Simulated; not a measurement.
# Timings for InGaP2: PBEsol, HSE06 and more

The system is a crystal of composition InGaP2. A run at the HSE06 level (16 atoms, 2×2×2 k mesh) finished in 2.3 min, on 4 threads of an Intel Xeon Platinum 8259CL (Cascade Lake). Every run below took under five minutes.

Cell: 16 atoms, space group Ima2, edges of 8.003, 8.003 and 8.005 Å, angles of 60°, 60° and 60.1°, 22.68 Å³ per atom. Single points with bands on a path, run with an electronic-structure code. Settings: no spin polarisation. Each one ran with 4 threads of an Intel Xeon Platinum 8259CL (Cascade Lake).

| Method | Basis | k mesh | Gap (eV) | Pressure (GPa) | Largest force (eV/Å) | Wall time | Notes |
| --- | --- | --- | --- | --- | --- | --- | --- |
| PBEsol | PAW, 420 eV | 2×2×2 | 0.75 | 0.3 | 0.031 | 6.2 s | also forces and stress |
| r²SCAN | PAW, 500 eV | 4×4×4 | 1.25 | 0.9 | 0.036 | 41 s | also forces and stress |
| HSE06 | PAW, 420 eV | 2×2×2 | 1.70 | – | – | 2.3 min |  |

No ratio to PBEsol is drawn for r²SCAN or HSE06, since the runs differ in settings. From PBEsol to HSE06 the gap goes from 0.75 to 1.70 eV.

The HSE06 run was launched with `dft run input.yaml --threads 4 --pin off --max-ram 10240MiB --backend cpu --events-out ev --progress --plain --runs-dir out`.

Times are wall-clock times, each measured once on a shared host, where other jobs can slow it. The program was a development build of December 2026, and later builds may differ in speed. Gaps are read on the k mesh, which can miss the band edges. Results belong to these settings; their convergence is not shown here.
